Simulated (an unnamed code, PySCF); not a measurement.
# How long does CCSD(T) take for C4H6N2O?

C4H6N2O (SMILES COc1cnc[nH]1) has 13 atoms, and is taken here as neutral and with spin multiplicity 1. A run at the CCSD(T)/def2-SVP level (128 basis functions) finished in 29 s in the unnamed code, on 2 threads of an Intel Xeon at 2.7 GHz.

Neighbour distances include: C–O 1.34 to 1.42 Å, C–N 1.31 to 1.38 Å, C–C 1.38 Å, N–H 1.01 Å. Single points, computed with the unnamed code. Each run used 2 threads of an Intel Xeon at 2.7 GHz.

| Method | Basis | Energy (hartree) | Correlation energy (hartree) | Wall time | Notes |
| --- | --- | --- | --- | --- | --- |
| MP2 | def2-TZVPP (301 functions) | −340.10928 | −1.28242 | 16 s | 7 frozen orbitals |
| CCSD(T) | def2-SVP (128 functions) | −339.55751 | −1.11740 | 29 s | 7 frozen orbitals |

No ratio is drawn from the two times, since the runs differ in settings.

Another geometry was used too. Neighbour distances include: C–O 1.36 to 1.41 Å, C–N 1.30 to 1.37 Å, C–C 1.37 Å, N–H 1.01 Å. NMR calculation with field gradients and fields on a grid, run with PySCF 2.14.0 (with in-house routines). Settings: pcSseg-1 (149 functions); density fitting; PBE0. Result: mean C shielding 75.0 ppm, mean H shielding 26.21 ppm, HOMO–LUMO gap 7.14 eV.

Neighbour distances include: C–O 1.36 to 1.41 Å, C–N 1.30 to 1.37 Å, C–C 1.37 Å, N–H 1.01 Å. Single point, computed with the unnamed code. Settings: def2-SVP (128 functions); no search from other starts. r²SCAN-D4 took 2.5 s on 2 threads of an Intel Xeon at 2.7 GHz. Result: energy −340.30067 hartree, HOMO–LUMO gap 5.44 eV.

The CCSD(T)/def2-SVP run was launched with `dft run input.yaml --threads 2 --pin off --max-ram 5220MiB --events-out events.jsonl --progress --plain --runs-dir runs`.

Times are wall-clock times, each measured once on a host shared with other jobs, which makes it rough. The unnamed code was a development build of December 2026, and later builds may differ in speed. Unless noted, its times include a search for a lower state from other starts. The results hold for the settings shown, and need not be converged.
